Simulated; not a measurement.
# How long does PBE0 take for C4H9F3OTi?

C4H9F3OTi has 18 atoms, and is taken here with a charge of +1 and with spin multiplicity 2. A run at the PBE0-D4/def2-TZVP level (347 basis functions) finished in 73 s, on 4 threads of an Arm Neoverse V1.

Neighbour distances include: Ti–F 1.75 Å, Ti–O 1.75 Å, C–O 1.44 Å, C–C 1.53 Å. Single points, run with an electronic-structure code. Settings: unrestricted. Each one ran with 4 threads of an Arm Neoverse V1.

| Method | Basis | Energy (hartree) | Wall time | Notes |
| --- | --- | --- | --- | --- |
| PBE-D4 | def2-TZVP (347 functions) | −1381.43489 | 34 s | no search from other starts; started from an earlier run |
| wPBEh | 6-31G (117 functions) | −1381.10792 | 43 s | also forces |
| PBE0-D4 | def2-TZVP (347 functions) | −1381.43535 | 73 s | no search from other starts |

No ratio to PBE-D4/def2-TZVP is drawn for PBE0-D4/def2-TZVP, since the runs differ in settings.

The PBE0-D4/def2-TZVP run was launched with `dft run in.yaml --threads 4 --pin off --events-out ev --progress --plain --max-ram 4787MiB`.

Each time is the wall time of a single run on a host shared with other jobs, which makes it rough. The times of the program are those of a development build of December 2026. Unless noted, its times include a search for a lower state from other starts. Results belong to these settings; their convergence is not shown here.
